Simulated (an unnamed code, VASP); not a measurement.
# SrTeS4: PBEsol and r²SCAN

The system is a crystal of composition SrTeS4. A relaxation of cell and atoms at the r²SCAN+rVV10 level (6 atoms, 6×6×6 k mesh) took 4.0 min in the unnamed code, on 2 threads of an Arm Neoverse V2.

Starting cell: 6 atoms, space group I-4, edges of 5.840 Å, angles of 109.3°, 109.3° and 109.9°, 25.55 Å³ per atom. Relaxation of cell and atoms, run with the unnamed code. Settings: plane waves to 500 eV with PAW; a 6×6×6 k mesh; no spin polarisation. r²SCAN+rVV10 took 4.0 min on 2 threads of an Arm Neoverse V2. Result: relaxed volume 27.98 Å³/atom, gap 1.58 eV.

The cell is the same as at the start above. Single point with forces and stress, run with VASP 6.6.1. Settings: plane waves to 500 eV with PAW (S, Sr_sv, Te); a 6×6×6 k mesh; no spin polarisation; PBEsol. Result: gap 1.03 eV, pressure 0.1 GPa, largest force 0.024 eV/Å.

The r²SCAN+rVV10 run was launched with `dft run input.yaml --threads 2 --pin off --max-ram 2211MiB --backend cpu --events-out ev --progress --plain --runs-dir out`.

Times are wall-clock times, each measured once on a shared host, where other jobs can slow it. The times of the unnamed code are those of a development build of December 2026. Gaps are read on the k mesh, which can miss the band edges. Results belong to these settings; their convergence is not shown here.
